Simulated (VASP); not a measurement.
# What PBE and r²SCAN cost for ZnH8O4Cl2

The system is a disordered cell of composition ZnH8O4Cl2. A run at the r²SCAN-D3(BJ) level (15 atoms, 1×1×1 k mesh) needed 56 s in VASP, with 1 MPI rank on an AMD EPYC 7R13 (Zen 3).

Cell: 15 atoms, edges of 6.230 Å, angles of 90°, 16.12 Å³ per atom. Single point with forces, stress and fields on a grid, computed with VASP 6.6.1. Settings: plane waves to 520 eV with PAW (Cl, H, O, Zn); a 1×1×1 k mesh; no spin polarisation. PBE took 16 s with 1 MPI rank on an Intel Xeon Platinum 8488C (Sapphire Rapids). Result: pressure 0.1 GPa, largest force 2.250 eV/Å.

The forces show that the atoms are well away from equilibrium.

Another structure of this composition: 15 atoms, edges of 5.708 Å, angles of 90°, 12.40 Å³ per atom. Single point with forces and stress, run with VASP 6.6.1. Settings: plane waves to 580 eV with PAW (Cl, H, O, Zn); a 1×1×1 k mesh; no spin polarisation. r²SCAN-D3(BJ) took 56 s with 1 MPI rank on an AMD EPYC 7R13 (Zen 3). Result: pressure 0.4 GPa, largest force 3.560 eV/Å.

The forces show that the atoms are well away from equilibrium. The time of r²SCAN-D3(BJ) includes a first step with PBE, which took 13 s. A busy host probably lengthened the run of r²SCAN-D3(BJ).

Each step of the r²SCAN-D3(BJ) run was launched with `mpirun -np 1 vasp_gam > vasp.out`.

Times are wall-clock times, each measured once on a shared host, where other jobs can slow it. The 1×1×1 mesh is coarse, and a denser one would cost more. Results belong to these settings; their convergence is not shown here.
